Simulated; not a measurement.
How long does CCSD(T) take for C2Br2ClF3?

C2Br2ClF3 has 8 atoms, and is taken here with a charge of +1 and with spin multiplicity 2. A run at the CCSD(T)/def2-TZVPP level (293 basis functions) finished in 2.2 min, on one NVIDIA H100 GPU and 2 threads of an AMD EPYC 7R13 (Zen 3).

Neighbour distances: C–Br 1.93 Å, C–Cl 1.76 Å, C–F 1.33 to 1.34 Å, C–C 1.56 Å. Single points, computed with an electronic-structure code. Settings: unrestricted. Each one ran with one NVIDIA H100 GPU and 2 threads of an AMD EPYC 7R13 (Zen 3).

Method     Basis                       Energy (hartree)  Correlation energy (hartree)  Wall time  Notes
PBE-D4     def2-TZVPP (293 functions)  −5982.73004       –                             12 s
r²SCAN-D4  def2-TZVPP (293 functions)  −5983.81655       –                             13 s
B3LYP-D4   def2-TZVPP (293 functions)  −5984.10118       –                             6.5 s
PBE0-D4    def2-TZVPP (293 functions)  −5982.91589       –                             8.0 s
ωB97M-V    def2-TZVPP (293 functions)  −5983.61683       –                             24 s
B2PLYP     def2-TZVPP (293 functions)  −5982.89719       –                             8.0 s      28 frozen orbitals
MP2        def2-QZVPP (533 functions)  −5980.78080       −2.52103                      31 s       28 frozen orbitals
CCSD(T)    def2-TZVPP (293 functions)  −5980.00879       −1.87679                      2.2 min    28 frozen orbitals

No ratio to PBE-D4/def2-TZVPP is drawn for the higher levels, because of different settings or searches for a lower state.

The CCSD(T)/def2-TZVPP run was launched with:
    dft run in.yaml --threads 2 --pin off --events-out ev --progress --plain --max-ram 31744MiB --backend cuda --devices 0, --max-vram 18GiB

Times are wall-clock times, each measured once on a shared host, where other jobs can slow it. Other jobs may have used the GPU too. The times of the program are those of a development build of December 2026. Unless noted, its times include a search for a lower state from other starts. Results belong to these settings; their convergence is not shown here.
